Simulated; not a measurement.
# Timings for C4H6ClF3O: HF and r²SCAN

C4H6ClF3O (SMILES COCC(F)C(F)(F)Cl) has 15 atoms, and is taken here as neutral and with spin multiplicity 1. A run at the r²SCAN-D4/def2-SVP level (160 basis functions) needed 2.5 s, on 4 threads of an Arm Neoverse V1. Every run below took under ten seconds.

Neighbour distances include: C–Cl 1.78 Å, C–F 1.34 to 1.37 Å, C–O 1.39 to 1.41 Å, C–C 1.53 to 1.54 Å. Single points, run with an electronic-structure code. Each one ran with 4 threads of an Arm Neoverse V1.

| Method | Basis | Energy (hartree) | Wall time | Notes |
| --- | --- | --- | --- | --- |
| r²SCAN-D4 | def2-SVP (160 functions) | −990.13584 | 2.5 s | no search from other starts |
| HF | STO-3G (55 functions) | −975.64964 | 0.28 s |  |

No cost ratio is given, since the runs differ in settings.

The r²SCAN-D4/def2-SVP run was launched with `dft run input.yaml --threads 4 --pin off --max-ram 7830MiB --events-out events.jsonl --progress --plain --runs-dir runs`.

Times are wall-clock times, each measured once on a shared host, where other jobs can slow it. The times of the program are those of a development build of December 2026. Unless noted, its times include a search for a lower state from other starts. The results hold for the settings shown, and need not be converged.
